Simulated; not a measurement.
# What PBE and r²SCAN cost for LiTi2O4

The system is a crystal of composition LiTi2O4. A relaxation of cell and atoms at the r²SCAN level (14 atoms, 8×10×4 k mesh) took 14 min, on 4 threads of an Arm Neoverse V1.

Starting cell: 14 atoms, space group Pmma, edges of 4.012, 3.916 and 9.065 Å, angles of 90°, 10.17 Å³ per atom. Relaxations of cell and atoms, run with an electronic-structure code. Further output: fields on a grid. Settings: an 8×10×4 k mesh.
- PBE-D3(BJ) (plane waves to 420 eV with PAW; no spin polarisation): 1.9 min on 4 threads of an Intel Xeon Platinum 8488C (Sapphire Rapids); relaxed volume 9.87 Å³/atom, no gap
- PBEsol (plane waves to 420 eV with PAW; no spin polarisation): 2.8 min on 4 threads of an Arm Neoverse V1; relaxed volume 9.82 Å³/atom, no gap
- r²SCAN (plane waves to 500 eV with PAW; spin-polarised; also populations): 14 min on 4 threads of an Arm Neoverse V1; relaxed volume 9.95 Å³/atom, no gap, net moment 0.80 μB

No ratio to PBE-D3(BJ) is drawn for r²SCAN, since the runs differ in hardware and settings.

The r²SCAN run was launched with `dft run input.yaml --threads 4 --pin off --max-ram 12288MiB --backend cpu --events-out ev --progress --plain --runs-dir out`.

Times are wall-clock times, each measured once on a shared host, where other jobs can slow it. The program was a development build of December 2026, and later builds may differ in speed. With spin, its times can include a search for a lower state. Some runs may not have reached the lowest state. The results hold for the settings shown, and need not be converged.
